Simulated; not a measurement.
# How long does r²SCAN take for Ti2RuC3?

The system is a crystal of composition Ti2RuC3. A run at the r²SCAN level (6 atoms, 12×12×12 k mesh) needed 53 s, on 1 thread of an Intel Xeon at 2.7 GHz. Every run below took under five minutes.

Cell: 6 atoms, space group Immm, edges of 5.213 Å, angles of 145.5°, 130.8° and 61.4°, 10.01 Å³ per atom. Single points with forces and stress, computed with an electronic-structure code. Settings: a 12×12×12 k mesh; no spin polarisation. Hardware for each run: 1 thread of an Intel Xeon at 2.7 GHz.
- PBE (plane waves to 420 eV with PAW; also bands on a path, DOS, Bader charges, populations and fields on a grid): 2.2 min; no gap, pressure 0.0 GPa, largest force 0.002 eV/Å
- r²SCAN (plane waves to 500 eV with PAW): 53 s; no gap, pressure −1.6 GPa, largest force 0.025 eV/Å

No ratio is drawn from the two times, since the runs differ in settings.

The r²SCAN run was launched with `dft run input.yaml --threads 1 --pin off --max-ram 2560MiB --backend cpu --events-out ev --progress --plain --runs-dir out`.

Times are wall-clock times, each measured once on a shared host, where other jobs can slow it. The times of the program are those of a development build of December 2026. The results hold for the settings shown, and need not be converged.
